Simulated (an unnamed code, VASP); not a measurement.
# Timings for B18O26Cl: PBEsol, HSE06 and more

The system is a supercell of composition B18O26Cl with a charge of +1 per cell. A run at the HSE06 level (45 atoms, 1×1×1 shifted k mesh) took 37 s in the unnamed code, on 8 threads of an Intel Xeon at 2.5 GHz (Skylake/Cascade Lake), building on an earlier run.

Cell: 45 atoms, edges of 7.531, 7.531 and 8.366 Å, angles of 90°, 90° and 120°, 9.13 Å³ per atom. Single points with forces, run with the unnamed code. Settings: a 1×1×1 shifted k mesh; no spin polarisation. Each one ran with 8 threads of an Intel Xeon at 2.5 GHz (Skylake/Cascade Lake).

| Method | Basis | Gap (eV) | Largest force (eV/Å) | Wall time | Notes |
| --- | --- | --- | --- | --- | --- |
| PBEsol | PAW (an earlier set), 550 eV | 6.15 | 0.032 | 6.6 s |  |
| r²SCAN | PAW (an earlier set), 500 eV | 7.01 | 0.300 | 8.8 s |  |
| HSE06 | PAW (an earlier set), 420 eV | 8.16 | 0.463 | 37 s | started from an earlier run; also populations and analysis of states |

No ratio to PBEsol is drawn for r²SCAN or HSE06, since the runs differ in settings.

The cell is the same as above. Single point with forces and stress, computed with VASP 6.6.1. Settings: plane waves to 520 eV with PAW (B, Cl, O); a 1×1×1 shifted k mesh; no spin polarisation; symmetry off; HSE06 (PRECFOCK = Fast) on one NVIDIA H100 GPU and 1 MPI rank on an AMD EPYC 7R13 (Zen 3). Result: largest force 0.419 eV/Å.

The HSE06 (unnamed code) run was launched with `dft run input.yaml --threads 8 --pin off --max-ram 19783MiB --backend cpu --events-out ev --progress --plain --runs-dir out`.

Each time is the wall time of a single run on a host shared with other jobs, which makes it rough. The times of the unnamed code are those of a development build of December 2026. Gaps lie between the cell's highest filled and lowest empty level on the k mesh. The 1×1×1 mesh is coarse, and a denser one would cost more. Results belong to these settings; their convergence is not shown here.
